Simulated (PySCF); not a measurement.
# C5H8N2 at 2 levels of theory: results, times and hardware

C5H8N2 (SMILES CCn1cccn1) has 15 atoms, and is taken here as neutral and with spin multiplicity 1. An NMR calculation at the B3LYP/pcSseg-1 level (159 basis functions) took 15 s in PySCF, on 1 thread of an Arm Neoverse V2. Every run below took under a minute.

Neighbour distances: N–N 1.33 Å, C–N 1.32 to 1.44 Å, C–C 1.38 to 1.53 Å, C–H 1.07 to 1.09 Å. NMR calculations, run with PySCF 2.14.0 (with in-house routines). Settings: pcSseg-1 (159 functions); density fitting. Hardware for each run: 1 thread of an Arm Neoverse V2.
- B3LYP (continuum solvent, dichloromethane): 15 s; mean C shielding 89.7 ppm, mean H shielding 27.48 ppm, HOMO–LUMO gap 7.19 eV
- PBE0 (also field gradients and fields on a grid): 21 s; mean C shielding 95.8 ppm, mean H shielding 27.47 ppm, HOMO–LUMO gap 7.63 eV

No ratio is drawn from the two times, since the runs differ in settings.

Each time is the wall time of a single run on a host shared with other jobs, which makes it rough. The results hold for the settings shown, and need not be converged.
